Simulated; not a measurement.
# How long does PBE0 take for Cu2F4?

Cu2F4 has 6 atoms, and is taken here with a charge of +1 and with spin multiplicity 4, which need not be its ground state. A run at the PBE0-D4/def2-TZVP level (214 basis functions) finished in 38 s, on 4 threads of an Arm Neoverse V1. Every run below took under a minute.

Neighbour distances: Cu–Cu 2.86 Å, Cu–F 1.73 to 1.92 Å. Single points, computed with an electronic-structure code. Settings: def2-TZVP (214 functions); unrestricted; no search from other starts. Hardware for each run: 4 threads of an Arm Neoverse V1.

| Method | Energy (hartree) | Wall time | Notes |
| --- | --- | --- | --- |
| PBE-D4 | −3679.41076 | 6.0 s | started from an earlier run |
| r²SCAN-D4 | −3680.08670 | 13 s | started from an earlier run |
| PBE0-D4 | −3679.35572 | 38 s |  |

No ratio to PBE-D4 is drawn for r²SCAN-D4 or PBE0-D4, because of different settings or a start from an earlier run.

The PBE0-D4 run was launched with `dft run in.yaml --threads 4 --pin off --events-out ev --progress --plain --max-ram 4787MiB`.

Times are wall-clock times, each measured once on a host shared with other jobs, which makes it rough. The program was a development build of December 2026, and later builds may differ in speed. The results hold for the settings shown, and need not be converged.
